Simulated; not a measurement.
ZnSiHOF: results and run times by method

ZnSiHOF (SMILES O[Si][Zn][F]) has 5 atoms, and is taken here as neutral and with spin multiplicity 1. A run at the r²SCAN-D4/def2-SVP level (82 basis functions) finished in 3.9 s, on 1 thread of an Arm Neoverse N1. Every run below took under ten seconds.

Neighbour distances: Zn–Si 2.38 Å, Zn–F 1.94 Å, Si–O 1.59 Å, O–H 0.97 Å. Single points, run with an electronic-structure code. Hardware for each run: 1 thread of an Arm Neoverse N1.

Method     Basis                    Energy (hartree)  Wall time  Notes
r²SCAN-D4  def2-SVP (82 functions)  −2243.94850       3.9 s      no search from other starts
HF         STO-3G (38 functions)    −2215.30051       3.6 s

No cost ratio is given, since the runs differ in settings.

The r²SCAN-D4/def2-SVP run was launched with:
    dft run input.yaml --threads 1 --pin off --max-ram 2610MiB --events-out events.jsonl --progress --plain --runs-dir runs

Each time is the wall time of a single run on a shared host, where other jobs can slow it. The program was a development build of December 2026, and later builds may differ in speed. Unless noted, its times include a search for a lower state from other starts. The results hold for the settings shown, and need not be converged.
